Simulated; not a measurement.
# AlB2H4Cl at 6 levels of theory: results, times and hardware

AlB2H4Cl has 8 atoms, and is taken here as neutral and with spin multiplicity 1. A run at the CCSD(T)/def2-TZVPP level (202 basis functions) needed 24 s, on 2 threads of an Intel Xeon 6975P-C (Granite Rapids). Every run below took under a minute.

Neighbour distances include: Al–Cl 2.10 Å, Al–B 2.06 Å, B–B 1.47 Å, Al–H 1.58 Å. Single points, run with an electronic-structure code. Settings: def2-TZVPP (202 functions). Hardware for each run: 2 threads of an Intel Xeon 6975P-C (Granite Rapids).
- PBE-D4: 2.1 s; energy −754.36127 hartree
- r²SCAN-D4: 3.2 s; energy −754.68235 hartree
- B3LYP-D4: 2.7 s; energy −754.83241 hartree
- PBE0-D4: 2.9 s; energy −754.43727 hartree, HOMO–LUMO gap 5.84 eV
- ωB97M-V: 6.5 s; energy −754.69885 hartree
- CCSD(T) (12 frozen orbitals): 24 s; energy −753.70332 hartree, correlation energy −0.55630 hartree

With matching settings and hardware, r²SCAN-D4 took about 1.5 times as long as PBE-D4, ωB97M-V about 3.2 times and CCSD(T) about 12 times.

The CCSD(T) run was launched with `dft run in.yaml --threads 2 --pin off --events-out ev --progress --plain --max-ram 4352MiB`.

Each time is the wall time of a single run on a shared host, where other jobs can slow it. The program was a development build of December 2026, and later builds may differ in speed. Unless noted, its times include a search for a lower state from other starts. The results hold for the settings shown, and need not be converged.
